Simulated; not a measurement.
# The cost of calculations on CH4BrGaS

CH4BrGaS has 8 atoms, and is taken here with a charge of +1 and with spin multiplicity 2. A run at the B3LYP/ANO-RCC-VTZP level (206 basis functions) needed 3.9 min, on 4 threads of an Intel Xeon Platinum 8375C (Ice Lake). Every run below took under five minutes.

Neighbour distances include: Ga–Br 2.21 Å, Ga–S 2.30 Å, Ga–C 2.12 Å, S–H 1.55 Å. The geometry need not be a minimum. Single point with forces, run with an electronic-structure code. Settings: ANO-RCC-VTZP (206 functions); unrestricted. B3LYP took 3.9 min on 4 threads of an Intel Xeon Platinum 8375C (Ice Lake). Result: energy −4989.62636 hartree.

Another geometry was used too. Neighbour distances include: Ga–Br 2.41 Å, Ga–S 2.10 Å, Ga–C 2.12 Å, S–H 1.46 Å. The geometry need not be a minimum. Single point with forces, computed with an electronic-structure code. Settings: aug-cc-pVDZ (158 functions); unrestricted. r²SCAN50 took 19 s on 4 threads of an Intel Xeon Platinum 8375C (Ice Lake). Result: energy −4937.22292 hartree.

The B3LYP/ANO-RCC-VTZP run was launched with `dft run in.yaml --threads 4 --pin off --events-out ev --progress --plain --max-ram 10444MiB`.

Times are wall-clock times, each measured once on a host shared with other jobs, which makes it rough. The times of the program are those of a development build of December 2026. Unless noted, its times include a search for a lower state from other starts. The results hold for the settings shown, and need not be converged.
